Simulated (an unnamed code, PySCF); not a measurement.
# Timings for C6H8N2: PBE, CCSD(T) and more

C6H8N2 (SMILES Cc1nccnc1C) has 16 atoms, and is taken here as neutral and with spin multiplicity 1. A run at the CCSD(T)/def2-TZVPP level (360 basis functions) needed 24 s in the unnamed code, on one NVIDIA H100 GPU and 2 threads of an AMD EPYC 7R13 (Zen 3).

Neighbour distances: C–N 1.33 Å, C–C 1.38 to 1.49 Å, C–H 1.09 Å. Single points, computed with the unnamed code. Each run used one NVIDIA H100 GPU and 2 threads of an AMD EPYC 7R13 (Zen 3).

| Method | Basis | Energy (hartree) | Correlation energy (hartree) | HOMO–LUMO gap (eV) | Dipole (D) | Wall time | Notes |
| --- | --- | --- | --- | --- | --- | --- | --- |
| LDA | def2-TZVPP (360 functions) | −340.04692 | – | 3.32 | – | 5.0 s |  |
| revPBE-D4 | def2-TZVPP (360 functions) | −343.03756 | – | 3.46 | – | 4.2 s |  |
| B97M-V | def2-TZVPP (360 functions) | −343.08143 | – | 4.12 | – | 4.1 s |  |
| r²SCAN-D4 | def2-TZVPP (360 functions) | −342.89036 | – | 3.83 | 1.01 | 5.5 s | also forces |
| HSE06-D4 | def2-TZVPP (360 functions) | −342.67016 | – | 5.10 | – | 4.5 s |  |
| PBE0-D4 | def2-TZVPP (360 functions) | −342.68995 | – | 5.89 | – | 6.5 s |  |
| r²SCANh-D4 | def2-TZVPP (360 functions) | −342.87298 | – | 4.75 | – | 8.0 s |  |
| PBE-QIDH | def2-TZVPP (360 functions) | −342.62085 | – | – | – | 13 s | 8 frozen orbitals |
| MP2 | def2-QZVPP (696 functions) | −342.35800 | −1.45692 | – | – | 18 s | 8 frozen orbitals |
| CCSD(T) | def2-TZVPP (360 functions) | −342.35442 | −1.46802 | – | – | 24 s | 8 frozen orbitals |

No ratio to LDA/def2-TZVPP is drawn for the higher levels, because of different settings or a GPU on a shared host. A busy host probably lengthened the runs of MP2/def2-QZVPP and CCSD(T)/def2-TZVPP.

Another geometry was used too. Neighbour distances: C–N 1.33 Å, C–C 1.38 to 1.49 Å, C–H 1.08 to 1.09 Å. NMR calculations, run with PySCF 2.14.0 (with in-house routines). Settings: density fitting. Each one ran with 1 thread of an Arm Neoverse V1.

| Method | Basis | Mean C shielding (ppm) | Mean H shielding (ppm) | HOMO–LUMO gap (eV) | Notes |
| --- | --- | --- | --- | --- | --- |
| PBE | 3-21G (88 functions) | 111.8 | 28.83 | 3.31 |  |
| PBE0 | pcSseg-1 (176 functions) | 76.7 | 27.60 | 5.93 | also field gradients and fields on a grid |

The CCSD(T)/def2-TZVPP run was launched with `dft run in.yaml --threads 2 --pin off --events-out ev --progress --plain --max-ram 32768MiB --backend cuda --devices 0, --max-vram 18GiB`.

Each time is the wall time of a single run on a host shared with other jobs, which makes it rough. Other jobs may have used the GPU too. The unnamed code was a development build of December 2026, and later builds may differ in speed. Unless noted, its times include a search for a lower state from other starts. Results belong to these settings; their convergence is not shown here.
